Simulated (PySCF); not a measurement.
# Timings for CH2OYb: TPSS and B3LYP

CH2OYb has 5 atoms, and is taken here with a charge of +2 and with spin multiplicity 1. A run at the B3LYP level (119 basis functions) needed 5.7 s in PySCF, on 2 threads of an Arm Neoverse V2, building on an earlier run. Every run below took under ten seconds.

Neighbour distances: Yb–O 2.19 Å, C–O 1.23 Å, C–H 1.11 Å. Single points with forces, computed with PySCF 2.14.0. Settings: Yb def2-SVP with ECP28, O def2-SVP, C def2-SVP, H def2-SVP (119 functions); density fitting; started from an earlier run. Each one ran with 2 threads of an Arm Neoverse V2.
- TPSS: 9.8 s; energy −1273.11315 hartree, HOMO–LUMO gap 2.35 eV
- B3LYP: 5.7 s; energy −1273.14476 hartree, HOMO–LUMO gap 5.12 eV

No ratio is drawn from the two times, because of a start from an earlier run.

The B3LYP run was launched with `OMP_NUM_THREADS=2 python run.py`.

Times are wall-clock times, each measured once on a shared host, where other jobs can slow it. Results belong to these settings; their convergence is not shown here.
